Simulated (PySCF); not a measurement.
# How long does MP2 take for BAsN2H6?

BAsN2H6 (SMILES NB(N)[AsH2]) has 10 atoms, and is taken here as neutral and with spin multiplicity 1. A run at the MP2/def2-SVPD level (146 basis functions) took 2.1 min in PySCF, on 1 thread of an Intel Xeon at 2.7 GHz.

Neighbour distances: B–As 2.04 Å, B–N 1.40 Å, As–H 1.51 Å, N–H 1.00 to 1.01 Å. Single points with forces, computed with PySCF 2.14.0. Each run used 1 thread of an Intel Xeon at 2.7 GHz.
- PBE (6-31G*, 86 functions): 67 s; energy −2373.09502 hartree, HOMO–LUMO gap 5.53 eV, dipole 3.01 D
- HF (6-31G*, 86 functions): 25 s; energy −2371.04851 hartree, HOMO–LUMO gap 13.59 eV, dipole 2.77 D
- B3LYP (6-31G*, 86 functions): 56 s; energy −2373.66190 hartree, HOMO–LUMO gap 7.33 eV, dipole 2.90 D
- PBE0 (def2-SVP, 104 functions): 79 s; energy −2373.11098 hartree, HOMO–LUMO gap 7.76 eV, dipole 2.81 D
- MP2 (def2-SVPD, 146 functions; 12 frozen orbitals): 2.1 min; energy −2371.69386 hartree, correlation energy −0.69831 hartree

At the same numerical settings on the same kind of machine, B3LYP/6-31G* took about 0.84 times as long as PBE/6-31G*. A ratio under one can come from fewer iterations or a quieter host. No ratio to PBE/6-31G* is drawn for PBE0/def2-SVP or MP2/def2-SVPD, since the runs differ in settings.

The MP2/def2-SVPD run was launched with `OMP_NUM_THREADS=1 python calc.py`.

Each time is the wall time of a single run on a host shared with other jobs, which makes it rough. Results belong to these settings; their convergence is not shown here.
